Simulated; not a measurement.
# What r²SCAN and CCSD(T) cost for CH2ClInSn

CH2ClInSn has 6 atoms, and is taken here with a charge of +1 and with spin multiplicity 2. A run at the CCSD(T)/def2-SVP level (94 basis functions) finished in 34 s, on 2 threads of an Intel Xeon Platinum 8259CL (Cascade Lake). Every run below took under a minute.

Neighbour distances: Sn–Cl 2.63 Å, In–Cl 2.73 Å, Sn–C 2.18 Å, C–H 1.11 Å. Single points, run with an electronic-structure code. Settings: unrestricted; core potential. Each one ran with 2 threads of an Intel Xeon Platinum 8259CL (Cascade Lake).

| Method | Basis | Energy (hartree) | Correlation energy (hartree) | Wall time | Notes |
| --- | --- | --- | --- | --- | --- |
| PBE0 | def2-TZVPD (213 functions) | −903.57933 | – | 19 s | also forces |
| MP2 | def2-TZVPP (201 functions) | −901.85166 | −0.88239 | 38 s | 14 frozen orbitals |
| CCSD(T) | def2-SVP (94 functions) | −901.20608 | −0.44546 | 34 s | 14 frozen orbitals |

No ratio to PBE0/def2-TZVPD is drawn for MP2/def2-TZVPP or CCSD(T)/def2-SVP, since the runs differ in settings.

Another geometry was used too. Neighbour distances: Sn–Cl 2.50 Å, In–Cl 2.60 Å, Sn–C 2.19 Å, C–H 1.09 Å. Single point, computed with an electronic-structure code. Settings: def2-SVP (94 functions); unrestricted; no search from other starts; core potential. r²SCAN-D4 took 3.6 s on 2 threads of an Intel Xeon Platinum 8259CL (Cascade Lake). Result: energy −903.65757 hartree.

The CCSD(T)/def2-SVP run was launched with `dft run input.yaml --threads 2 --pin off --max-ram 4350MiB --events-out events.jsonl --progress --plain --runs-dir runs`.

Each time is the wall time of a single run on a host shared with other jobs, which makes it rough. The program was a development build of December 2026, and later builds may differ in speed. Unless noted, its times include a search for a lower state from other starts. The results hold for the settings shown, and need not be converged.
